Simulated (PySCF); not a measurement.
# How long does PBE0 take for C7H9Cl3O?

C7H9Cl3O (SMILES C=CCC(=CC(Cl)(Cl)Cl)OC) has 20 atoms, and is taken here as neutral and with spin multiplicity 1. An NMR calculation at the PBE0/6-31G* level (184 basis functions) needed 69 s in PySCF, on 1 thread of an Arm Neoverse N1.

Neighbour distances: C–Cl 1.77 to 1.79 Å, C–O 1.35 to 1.41 Å, C–C 1.32 to 1.51 Å, C–H 1.07 to 1.09 Å. NMR calculations, run with PySCF 2.14.0 (with in-house routines). Settings: 6-31G* (184 functions); density fitting. Hardware for each run: 1 thread of an Arm Neoverse N1.

| Method | Mean C shielding (ppm) | Mean H shielding (ppm) | HOMO–LUMO gap (eV) | Wall time |
| --- | --- | --- | --- | --- |
| PBE0 | 96.4 | 27.94 | 6.28 | 69 s |
| X3LYP | 92.6 | 28.07 | 6.00 | 63 s |

Each time is the wall time of a single run on a host shared with other jobs, which makes it rough. Results belong to these settings; their convergence is not shown here.
